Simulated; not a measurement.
The cost of calculations on WCl6

The system is a crystal of composition WCl6. A relaxation of cell and atoms at the r²SCAN+rVV10 level (7 atoms, 4×4×4 k mesh) took 80 s, on 4 threads of an Arm Neoverse N1. Every run below took under five minutes.

Starting cell: 7 atoms, space group Pm-3m, edges of 6.983 Å, angles of 90°, 48.64 Å³ per atom. Relaxation of cell and atoms, computed with an electronic-structure code. Settings: plane waves to 500 eV with PAW; a 4×4×4 k mesh; no spin polarisation. r²SCAN+rVV10 took 80 s on 4 threads of an Arm Neoverse N1. Result: relaxed volume 47.03 Å³/atom, no gap.

Starting cell: 7 atoms, space group Pm-3m, edges of 5.758 Å, angles of 90°, 27.28 Å³ per atom. Relaxation of cell and atoms, run with an electronic-structure code. Further output: fields on a grid. Settings: plane waves to 420 eV with PAW; a 4×4×4 k mesh; no spin polarisation. PBEsol took 24 s on 4 threads of an Arm Neoverse V1. Result: relaxed volume 48.63 Å³/atom, no gap.

The r²SCAN+rVV10 run was launched with:
    dft run input.yaml --threads 4 --pin off --max-ram 4608MiB --backend cpu --events-out ev --progress --plain --runs-dir out

Each time is the wall time of a single run on a host shared with other jobs, which makes it rough. The program was a development build of December 2026, and later builds may differ in speed. The results hold for the settings shown, and need not be converged.
